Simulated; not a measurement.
C3H5FO2Si: results and run times by method

C3H5FO2Si (SMILES O=C1CC([SiH2]F)O1) has 12 atoms, and is taken here as neutral and with spin multiplicity 1. A run at the CCSD(T)/def2-SVP level (127 basis functions) needed 15 s, on 2 threads of an Intel Xeon. Every run below took under a minute.

Neighbour distances include: Si–F 1.63 Å, Si–C 1.89 Å, C–O 1.19 to 1.48 Å, C–C 1.53 to 1.54 Å. Single points, computed with an electronic-structure code. Hardware for each run: 2 threads of an Intel Xeon.

Method   Basis                       Energy (hartree)  Correlation energy (hartree)  HOMO–LUMO gap (eV)  Dipole (D)  Wall time  Notes
PBE0     def2-SVPD (193 functions)   −656.29680        –                             8.03                2.64        7.8 s      also forces
MP2      def2-TZVPP (298 functions)  −656.13268        −1.31059                      –                   –           11 s       11 frozen orbitals
CCSD(T)  def2-SVP (127 functions)    −655.38253        −1.11164                      –                   –           15 s       11 frozen orbitals

No ratio to PBE0/def2-SVPD is drawn for MP2/def2-TZVPP or CCSD(T)/def2-SVP, since the runs differ in settings.

Another geometry was used too. Neighbour distances include: Si–F 1.61 Å, Si–C 1.91 Å, C–O 1.19 to 1.46 Å, C–C 1.52 to 1.54 Å. Single point, run with an electronic-structure code. Settings: def2-SVP (127 functions); no search from other starts. r²SCAN-D4 took 2.4 s on 2 threads of an Intel Xeon. Result: energy −656.56569 hartree.

The CCSD(T)/def2-SVP run was launched with:
    dft run input.yaml --threads 2 --pin off --max-ram 4350MiB --events-out events.jsonl --progress --plain --runs-dir runs

Times are wall-clock times, each measured once on a host shared with other jobs, which makes it rough. The times of the program are those of a development build of December 2026. Unless noted, its times include a search for a lower state from other starts. Results belong to these settings; their convergence is not shown here.
